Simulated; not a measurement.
# Timings for SrCd2P2: PBE, HSE06 and more

The system is a crystal of composition SrCd2P2. A run at the HSE06 level (5 atoms, 6×6×2 k mesh) took 59 s, on 4 threads of an Arm Neoverse V1. Every run below took under five minutes.

Cell: 5 atoms, space group P-3m1, edges of 4.356, 4.356 and 7.300 Å, angles of 90°, 90° and 120°, 23.99 Å³ per atom. Single points with forces, stress and bands on a path, computed with an electronic-structure code. Settings: no spin polarisation.

| Method | Basis | k mesh | Gap (eV) | Pressure (GPa) | Largest force (eV/Å) | Wall time | Hardware | Notes |
| --- | --- | --- | --- | --- | --- | --- | --- | --- |
| PBE | PAW, 420 eV | 12×12×4 | 0.76 | 0.9 | 0.105 | 6.9 s | 4 threads, Arm Neoverse V1 |  |
| r²SCAN | PAW, 500 eV | 12×12×4 | 1.22 | 0.0 | 0.006 | 13 s | 4 threads, Arm Neoverse V1 |  |
| HSE06 | PAW, 420 eV | 6×6×2 | 1.48 | 0.0 | 0.003 | 59 s | 4 threads, Arm Neoverse V1 |  |
| PBE0 | PAW, 420 eV | 6×6×2 | 2.09 | −0.2 | 0.006 | 59 s | 4 threads, Arm Neoverse V2 | also fields on a grid |

No ratio to PBE is drawn for r²SCAN, HSE06 or PBE0, since the runs differ in hardware or settings.

Starting cell: 5 atoms, space group P-3m1, edges of 4.380, 4.380 and 7.319 Å, angles of 90°, 90° and 120°, 24.32 Å³ per atom. Relaxations of cell and atoms, computed with an electronic-structure code. Settings: a 6×6×4 k mesh; no spin polarisation. Each one ran with 4 threads of an Arm Neoverse V2.

| Method | Basis | Relaxed volume (Å³/atom) | Gap (eV) | Wall time | Notes |
| --- | --- | --- | --- | --- | --- |
| LDA | PAW, 420 eV | 22.33 | 0.80 | 10 s | also fields on a grid |
| r²SCAN | PAW, 500 eV | 23.99 | 1.22 | 21 s |  |

No ratio is drawn from the two times, since the runs differ in settings.

The HSE06 run was launched with `dft run input.yaml --threads 4 --pin off --max-ram 4608MiB --backend cpu --events-out ev --progress --plain --runs-dir out`.

Each time is the wall time of a single run on a shared host, where other jobs can slow it. The times of the program are those of a development build of December 2026. Gaps are read on the k mesh, which can miss the band edges. Results belong to these settings; their convergence is not shown here.
